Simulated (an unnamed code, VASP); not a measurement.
# Li2HfN2 at 2 levels of theory: results, times and hardware

The system is a crystal of composition Li2HfN2. A relaxation of cell and atoms at the r²SCAN+rVV10 level (5 atoms, 8×8×8 k mesh) took 2.3 min in the unnamed code, on 2 threads of an Intel Xeon at 2.7 GHz.

Starting cell: 5 atoms, space group Immm, edges of 5.072 Å, angles of 145.5°, 113.7° and 77°, 13.26 Å³ per atom. Relaxation of cell and atoms, run with the unnamed code. Further output: fields on a grid. Settings: plane waves to 500 eV with PAW; an 8×8×8 k mesh; no spin polarisation. r²SCAN+rVV10 took 2.3 min on 2 threads of an Intel Xeon at 2.7 GHz. Result: relaxed volume 13.20 Å³/atom, no gap.

The cell is the same as at the start above. Single point with forces and stress, computed with VASP 6.6.1. Settings: plane waves to 750 eV with PAW (Hf_pv, Li_sv, N); an 8×8×8 k mesh; no spin polarisation; PBEsol, with 1 MPI rank on an AMD EPYC (Zen 5). Result: no gap, pressure −0.4 GPa, largest force 0.058 eV/Å.

The r²SCAN+rVV10 run was launched with `dft run input.yaml --threads 2 --pin off --max-ram 2211MiB --backend cpu --events-out ev --progress --plain --runs-dir out`.

Times are wall-clock times, each measured once on a shared host, where other jobs can slow it. The unnamed code was a development build of December 2026, and later builds may differ in speed. Results belong to these settings; their convergence is not shown here.
